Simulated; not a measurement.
# How long does PBE0 take for C6H9B?

C6H9B (SMILES BC=CC=CC=C) has 16 atoms, and is taken here as neutral and with spin multiplicity 3, which need not be its ground state. A run at the PBE0/def2-SVPD level (212 basis functions) finished in 33 s, on 2 threads of an AMD EPYC (Zen 3). Every run below took under a minute.

Neighbour distances: C–C 1.36 to 1.44 Å, B–C 1.53 Å, C–H 1.10 to 1.11 Å, B–H 1.22 Å. Single point, computed with an electronic-structure code. Settings: def2-SVPD (212 functions); unrestricted. PBE0 took 33 s on 2 threads of an AMD EPYC (Zen 3). Result: energy −258.25476 hartree.

Another geometry was used too. Neighbour distances: C–C 1.33 to 1.44 Å, B–C 1.53 Å, C–H 1.08 to 1.09 Å, B–H 1.17 Å. Single point, computed with an electronic-structure code. Settings: def2-SVP (143 functions); unrestricted; no search from other starts. r²SCAN-D4 took 15 s on 2 threads of an AMD EPYC (Zen 3). Result: energy −258.40152 hartree.

The PBE0/def2-SVPD run was launched with `dft run input.yaml --threads 2 --pin off --max-ram 5220MiB --events-out events.jsonl --progress --plain --runs-dir runs`.

Times are wall-clock times, each measured once on a shared host, where other jobs can slow it. The times of the program are those of a development build of December 2026. Unless noted, its times include a search for a lower state from other starts. Results belong to these settings; their convergence is not shown here.
